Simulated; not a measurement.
The cost of calculations on InBGeH4Cl

InBGeH4Cl has 8 atoms, and is taken here with a charge of +1 and with spin multiplicity 3, which need not be its ground state. A run at the PBE0/def2-TZVPD level (229 basis functions) needed 47 s, on 2 threads of an Intel Xeon 6975P-C (Granite Rapids). Every run below took under a minute.

Neighbour distances include: In–Cl 2.76 Å, Ge–Cl 2.31 Å, B–Ge 2.05 Å, Ge–H 1.53 Å. Single point, run with an electronic-structure code. Settings: def2-TZVPD (229 functions); unrestricted; core potential. PBE0 took 47 s on 2 threads of an Intel Xeon 6975P-C (Granite Rapids). Result: energy −2753.82762 hartree.

Another geometry was used too. Neighbour distances include: In–Cl 2.61 Å, Ge–Cl 2.25 Å, B–Ge 2.02 Å, Ge–H 1.51 Å. Single point, run with an electronic-structure code. Settings: def2-SVP (110 functions); unrestricted; no search from other starts; core potential. r²SCAN-D4 took 2.5 s on 2 threads of an Intel Xeon 6975P-C (Granite Rapids). Result: energy −2753.83727 hartree.

The PBE0/def2-TZVPD run was launched with:
    dft run input.yaml --threads 2 --pin off --max-ram 4350MiB --events-out events.jsonl --progress --plain --runs-dir runs

Each time is the wall time of a single run on a host shared with other jobs, which makes it rough. The times of the program are those of a development build of December 2026. Unless noted, its times include a search for a lower state from other starts. Results belong to these settings; their convergence is not shown here.
